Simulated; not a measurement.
# How long does CCSD(T) take for C6H15GeN?

C6H15GeN (SMILES C=C[N]([GeH3])C(C)(C)C) has 23 atoms, and is taken here as neutral and with spin multiplicity 1. A run at the CCSD(T)/def2-TZVPP level (475 basis functions) took 32 s, on one NVIDIA H100 GPU and 4 threads of an AMD EPYC 7R13 (Zen 3). Every run below took under a minute.

Neighbour distances include: Ge–N 1.86 Å, C–N 1.38 to 1.48 Å, C–C 1.34 to 1.53 Å, Ge–H 1.53 to 1.54 Å. Single points, run with an electronic-structure code. Hardware for each run: one NVIDIA H100 GPU and 4 threads of an AMD EPYC 7R13 (Zen 3).

| Method | Basis | Energy (hartree) | Correlation energy (hartree) | HOMO–LUMO gap (eV) | Dipole (D) | Wall time | Notes |
| --- | --- | --- | --- | --- | --- | --- | --- |
| LDA | def2-TZVPP (475 functions) | −2363.64838 | – | 4.16 | – | 7.5 s |  |
| revPBE-D4 | def2-TZVPP (475 functions) | −2369.31230 | – | 4.28 | – | 9.5 s |  |
| B97M-V | def2-TZVPP (475 functions) | −2369.12360 | – | 4.74 | – | 11 s |  |
| r²SCAN-D4 | def2-TZVPP (475 functions) | −2369.32212 | – | 4.70 | 1.73 | 6.0 s | also forces |
| HSE06-D4 | def2-TZVPP (475 functions) | −2368.88193 | – | 5.51 | – | 11 s |  |
| PBE0-D4 | def2-TZVPP (475 functions) | −2368.90106 | – | 6.28 | – | 9.0 s |  |
| r²SCANh-D4 | def2-TZVPP (475 functions) | −2369.30349 | – | 5.46 | – | 11 s |  |
| B2PLYP | def2-TZVPP (475 functions) | −2368.86129 | – | – | – | 7.0 s | 16 frozen orbitals |
| MP2 | def2-QZVPP (938 functions) | −2367.74396 | −1.85779 | – | – | 12 s | 16 frozen orbitals |
| RPA@PBE | def2-TZVPP (475 functions) | −2368.22694 | −2.49712 | – | – | 6.0 s | 16 frozen orbitals |
| CCSD(T) | def2-TZVPP (475 functions) | −2367.48236 | −1.65179 | – | – | 32 s | 16 frozen orbitals |

No ratio to LDA/def2-TZVPP is drawn for the higher levels, because of different settings or a GPU on a shared host.

The CCSD(T)/def2-TZVPP run was launched with `dft run in.yaml --threads 4 --pin off --events-out ev --progress --plain --max-ram 66560MiB --backend cuda --devices 0, --max-vram 37GiB`.

Times are wall-clock times, each measured once on a host shared with other jobs, which makes it rough. Other jobs may have used the GPU too. The program was a development build of December 2026, and later builds may differ in speed. Unless noted, its times include a search for a lower state from other starts. The results hold for the settings shown, and need not be converged.
